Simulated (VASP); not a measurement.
# How long does r²SCAN take for PaMn?

The system is a crystal of composition PaMn. A run at the r²SCAN level (2 atoms, 10×10×10 k mesh) needed 6.5 min in VASP, with 1 MPI rank on an Intel Xeon. Every run below took under ten minutes.

Cell: 2 atoms, space group Pm-3m, edges of 3.324 Å, angles of 90°, 18.36 Å³ per atom. Single points with populations, run with VASP 6.6.1. Settings: a 10×10×10 k mesh; spin-polarised.
- PBE (plane waves to 500 eV with PAW (Mn_pv, Pa)): 86 s with 1 MPI rank on an AMD EPYC (Zen 5); no gap, pressure 0.1 GPa, net moment 0.09 μB
- PBEsol (plane waves to 500 eV with PAW (Mn_pv, Pa)): 78 s with 1 MPI rank on an AMD EPYC (Zen 5); no gap, pressure −6.9 GPa, net moment 0.11 μB
- r²SCAN (plane waves to 800 eV with PAW (Mn_pv, Pa)): 6.5 min with 1 MPI rank on an Intel Xeon; no gap, pressure −0.5 GPa, net moment 0.00 μB

No ratio to PBE is drawn for r²SCAN, since the runs differ in hardware and settings. The time of r²SCAN includes a first step with PBE, which took 78 s.

Each step of the r²SCAN run was launched with `mpirun -np 1 vasp_std > vasp.out`.

Each time is the wall time of a single run on a shared host, where other jobs can slow it. Some runs may not have reached the lowest state. The results hold for the settings shown, and need not be converged.
